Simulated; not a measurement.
# C2H3ClF2Zn at 2 levels of theory: results, times and hardware

C2H3ClF2Zn (SMILES FC(F)[CH2][Zn][Cl]) has 9 atoms, and is taken here as neutral and with spin multiplicity 3, which need not be its ground state. A run at the PBE0/def2-SVPD level (171 basis functions) finished in 1.9 min, on 2 threads of an AMD EPYC 7R43 (Zen 3). Every run below took under five minutes.

Neighbour distances include: Zn–Cl 2.12 Å, Zn–C 1.95 Å, C–F 1.38 Å, C–C 1.50 Å. Single point, run with an electronic-structure code. Settings: def2-SVPD (171 functions); unrestricted. PBE0 took 1.9 min on 2 threads of an AMD EPYC 7R43 (Zen 3). Result: energy −2515.88182 hartree.

Another geometry was used too. Neighbour distances include: Zn–Cl 2.11 Å, Zn–C 2.04 Å, C–F 1.35 to 1.38 Å, C–C 1.50 Å. Single point, computed with an electronic-structure code. Settings: def2-SVP (120 functions); unrestricted; no search from other starts. r²SCAN-D4 took 13 s on 2 threads of an AMD EPYC 7R43 (Zen 3). Result: energy −2516.37315 hartree.

The PBE0/def2-SVPD run was launched with `dft run input.yaml --threads 2 --pin off --max-ram 4350MiB --events-out events.jsonl --progress --plain --runs-dir runs`.

Each time is the wall time of a single run on a host shared with other jobs, which makes it rough. The program was a development build of December 2026, and later builds may differ in speed. Unless noted, its times include a search for a lower state from other starts. The results hold for the settings shown, and need not be converged.
